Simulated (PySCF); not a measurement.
# C2DyO4 at 5 levels of theory: results, times and hardware

C2DyO4 has 7 atoms, and is taken here with a charge of +1 and with spin multiplicity 1. A run at the ωB97X level (117 basis functions) needed 7.5 s in PySCF, on 2 threads of an Arm Neoverse V2, building on an earlier run. Every run below took under a minute.

Neighbour distances: Dy–O 1.99 Å, Dy–C 2.95 Å, C–O 1.18 to 1.37 Å, C–C 1.57 Å. Single points with forces, run with PySCF 2.14.0. Settings: Dy lcecp-1-SVP with ECP55, O def2-SVP, C def2-SVP (117 functions); density fitting; 9 f electrons in the core, outside the multiplicity; started from an earlier run.
- PBE: 6.4 s on 2 threads of an Arm Neoverse V2; energy −413.38777 hartree, HOMO–LUMO gap 1.92 eV
- revPBE: 6.4 s on 2 threads of an Arm Neoverse V2; energy −413.69254 hartree, HOMO–LUMO gap 1.92 eV
- TPSS: 11 s on 2 threads of an Intel Xeon Platinum 8488C (Sapphire Rapids); energy −413.81048 hartree, HOMO–LUMO gap 2.17 eV
- HF: 3.6 s on 2 threads of an Intel Xeon Platinum 8488C (Sapphire Rapids); energy −411.39849 hartree, HOMO–LUMO gap 9.89 eV
- ωB97X: 7.5 s on 2 threads of an Arm Neoverse V2; energy −413.65128 hartree, HOMO–LUMO gap 8.38 eV

No ratio to PBE is drawn for TPSS or ωB97X, because of different hardware or a start from an earlier run.

The ωB97X run was launched with `OMP_NUM_THREADS=2 python run.py`.

Times are wall-clock times, each measured once on a shared host, where other jobs can slow it. The results hold for the settings shown, and need not be converged.
